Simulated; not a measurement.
# C6H2N2O at 3 levels of theory: results, times and hardware

C6H2N2O (SMILES N#Cc1coc(C#N)c1) has 11 atoms, and is taken here as neutral and with spin multiplicity 1. A run at the CCSD(T)/def2-SVP level (136 basis functions) needed 2.4 min, on 2 threads of an AMD EPYC (Zen 3).

Neighbour distances: C–O 1.33 to 1.36 Å, C–N 1.16 Å, C–C 1.37 to 1.43 Å, C–H 1.09 Å. Single points, run with an electronic-structure code. Each one ran with 2 threads of an AMD EPYC (Zen 3).
- MP2 (def2-TZVPP, 307 functions; 9 frozen orbitals): 53 s; energy −413.74485 hartree, correlation energy −1.51149 hartree
- CCSD(T) (def2-SVP, 136 functions; 9 frozen orbitals): 2.4 min; energy −413.07828 hartree, correlation energy −1.31894 hartree

No ratio is drawn from the two times, since the runs differ in settings.

Another geometry was used too. Neighbour distances: C–O 1.33 to 1.35 Å, C–N 1.14 to 1.15 Å, C–C 1.37 to 1.42 Å, C–H 1.07 Å. Single point, computed with an electronic-structure code. Settings: def2-SVP (136 functions); no search from other starts. r²SCAN-D4 took 8.8 s on 2 threads of an AMD EPYC (Zen 3). Result: energy −413.96313 hartree, HOMO–LUMO gap 4.35 eV.

The CCSD(T)/def2-SVP run was launched with `dft run input.yaml --threads 2 --pin off --max-ram 5220MiB --events-out events.jsonl --progress --plain --runs-dir runs`.

Each time is the wall time of a single run on a shared host, where other jobs can slow it. The times of the program are those of a development build of December 2026. Unless noted, its times include a search for a lower state from other starts. Results belong to these settings; their convergence is not shown here.
